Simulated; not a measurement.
# The cost of calculations on C2H7BFNO

C2H7BFNO has 13 atoms, and is taken here with a charge of +1 and with spin multiplicity 2. A run at the CCSD(T)/def2-TZVPP level (284 basis functions) finished in 44 s, on one NVIDIA H100 GPU and 2 threads of an AMD EPYC 7R13 (Zen 3). Every run below took under a minute.

Neighbour distances include: B–F 1.34 Å, C–N 1.44 Å, B–O 1.36 Å, B–N 1.41 Å. Single points, run with an electronic-structure code. Settings: unrestricted. Each run used one NVIDIA H100 GPU and 2 threads of an AMD EPYC 7R13 (Zen 3).

| Method | Basis | Energy (hartree) | Correlation energy (hartree) | Wall time | Notes |
| --- | --- | --- | --- | --- | --- |
| PBE-D4 | def2-TZVPP (284 functions) | −334.66860 | – | 16 s |  |
| r²SCAN-D4 | def2-TZVPP (284 functions) | −334.88423 | – | 14 s |  |
| B3LYP-D4 | def2-TZVPP (284 functions) | −335.07312 | – | 14 s |  |
| PBE0-D4 | def2-TZVPP (284 functions) | −334.68527 | – | 17 s |  |
| ωB97M-V | def2-TZVPP (284 functions) | −334.92416 | – | 19 s |  |
| B2PLYP | def2-TZVPP (284 functions) | −334.80467 | – | 18 s | 6 frozen orbitals |
| MP2 | def2-QZVPP (552 functions) | −334.43482 | −1.17739 | 16 s | 6 frozen orbitals |
| CCSD(T) | def2-TZVPP (284 functions) | −334.42071 | −1.17895 | 44 s | 6 frozen orbitals |

No ratio to PBE-D4/def2-TZVPP is drawn for the higher levels, because of different settings or searches for a lower state.

The CCSD(T)/def2-TZVPP run was launched with `dft run in.yaml --threads 2 --pin off --events-out ev --progress --plain --max-ram 32768MiB --backend cuda --devices 0, --max-vram 18GiB`.

Each time is the wall time of a single run on a shared host, where other jobs can slow it. Other jobs may have used the GPU too. The times of the program are those of a development build of December 2026. Unless noted, its times include a search for a lower state from other starts. The results hold for the settings shown, and need not be converged.
